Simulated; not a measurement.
# Timings for C3H3AuO: PBE, RPA@PBE and more

C3H3AuO has 8 atoms, and is taken here as neutral and with spin multiplicity 3, which need not be its ground state. A run at the RPA@PBE/def2-TZVP level (182 basis functions) needed 6.5 s, on 4 threads of an Arm Neoverse V1, building on an earlier run.

Neighbour distances: Au–C 1.99 to 2.02 Å, C–O 1.14 Å, C–C 1.44 Å, C–H 1.10 Å. Single points, run with an electronic-structure code. Settings: def2-TZVP (182 functions); unrestricted; no search from other starts; core potential; started from an earlier run. Each run used 4 threads of an Arm Neoverse V1.

| Method | Energy (hartree) | Correlation energy (hartree) | Wall time | Notes |
| --- | --- | --- | --- | --- |
| PBE-D4 | −326.88697 | – | 2.8 s |  |
| B97M-V | −327.02530 | – | 13 s |  |
| r²SCAN-D4 | −327.02820 | – | 6.5 s |  |
| HF | −324.99678 | – | 2.6 s |  |
| CAM-B3LYP-D4 | −326.92555 | – | 4.3 s |  |
| LC-ωPBE | −326.94134 | – | 3.3 s |  |
| PBE0-D4 | −326.83699 | – | 3.5 s |  |
| PBE-QIDH | −326.60770 | – | 6.0 s | 4 frozen orbitals |
| RPA@PBE | −326.55217 | −1.63642 | 6.5 s | 4 frozen orbitals |

No ratio to PBE-D4 is drawn for the higher levels, because of a start from an earlier run.

The RPA@PBE run was launched with `dft run in.yaml --threads 4 --pin off --events-out ev --progress --plain --max-ram 3916MiB`.

Times are wall-clock times, each measured once on a host shared with other jobs, which makes it rough. The program was a development build of December 2026, and later builds may differ in speed. The results hold for the settings shown, and need not be converged.
